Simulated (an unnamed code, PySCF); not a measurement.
# The cost of calculations on C2H2F3I

C2H2F3I (SMILES FC(F)(F)CI) has 8 atoms, and is taken here as neutral and with spin multiplicity 3, which need not be its ground state. A run at the CCSD(T)/def2-SVP level (106 basis functions) finished in 9.9 min in the unnamed code, on 1 thread of an Arm Neoverse V1.

Neighbour distances: C–I 2.12 Å, C–F 1.33 to 1.34 Å, C–C 1.51 Å, C–H 1.09 Å. Single points, computed with the unnamed code. Settings: def2-SVP (106 functions); unrestricted; core potential. Each one ran with 1 thread of an Arm Neoverse V1.

| Method | Energy (hartree) | Correlation energy (hartree) | Wall time | Notes |
| --- | --- | --- | --- | --- |
| PBE | −673.81371 | – | 40 s |  |
| revPBE | −674.11831 | – | 44 s |  |
| r²SCAN | −674.15014 | – | 1.8 min |  |
| HF | −671.42488 | – | 21 s |  |
| HSE06 | −673.82937 | – | 68 s |  |
| PBE0 | −673.84627 | – | 56 s |  |
| ωB97M-V | −674.07577 | – | 8.4 min |  |
| PBE-QIDH | −673.41190 | – | 67 s | 9 frozen orbitals |
| MP2 | −672.34343 | −0.91855 | 23 s | 9 frozen orbitals |
| RPA@PBE | −672.75601 | −1.39169 | 83 s | 9 frozen orbitals |
| CCSD(T) | −672.39638 | −0.97150 | 9.9 min | 9 frozen orbitals |

No ratio to PBE is drawn for the higher levels, because of different settings or searches for a lower state. MP2 gives 95 % of the correlation energy of CCSD(T).

Another geometry was used too. Neighbour distances: C–I 2.13 Å, C–F 1.34 Å, C–C 1.51 Å, C–H 1.09 Å. Single points, computed with PySCF 2.14.0. Settings: def2-SVP (106 functions); unrestricted; core potential.

| Method | Energy (hartree) | Dipole (D) | Notes |
| --- | --- | --- | --- |
| PBE | −673.81593 | 2.09 |  |
| M06-L | −674.32292 | 2.30 |  |
| PBE0 | −673.84843 | 2.34 |  |
| B2PLYP | −673.60926 | – | 9 frozen orbitals |

The CCSD(T) run was launched with `dft run job.yaml --threads 1 --pin off --max-ram 3480MiB --events-out events.jsonl --progress --plain --runs-dir runs`.

Each time is the wall time of a single run on a host shared with other jobs, which makes it rough. The times of the unnamed code are those of a development build of December 2026. Unless noted, its times include a search for a lower state from other starts. The results hold for the settings shown, and need not be converged.
